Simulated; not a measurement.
Timings for GaB10: PBE, PBE0 and more

GaB10 has 11 atoms, and is taken here with a charge of −1 and with spin multiplicity 3, which need not be its ground state. A run at the PBE0-D4/def2-SVP level (172 basis functions) needed 15 s, on 4 threads of an Arm Neoverse V1.

Neighbour distances: Ga–B 2.14 to 2.42 Å, B–B 1.52 to 1.96 Å. Single points, run with an electronic-structure code. Settings: def2-SVP (172 functions); unrestricted; no search from other starts. Each run used 4 threads of an Arm Neoverse V1.

Method     Energy (hartree)  Wall time  Notes
PBE-D4     −2172.12847       15 s       started from an earlier run
r²SCAN-D4  −2172.61756       38 s       started from an earlier run
PBE0-D4    −2172.18946       15 s

No ratio to PBE-D4 is drawn for r²SCAN-D4 or PBE0-D4, because of different settings or a start from an earlier run. The highest filled level lies above zero in at least one run, where the extra charge is then held only by the finite basis.

The PBE0-D4 run was launched with:
    dft run in.yaml --threads 4 --pin off --events-out ev --progress --plain --max-ram 4787MiB

Times are wall-clock times, each measured once on a host shared with other jobs, which makes it rough. The times of the program are those of a development build of December 2026. Results belong to these settings; their convergence is not shown here.
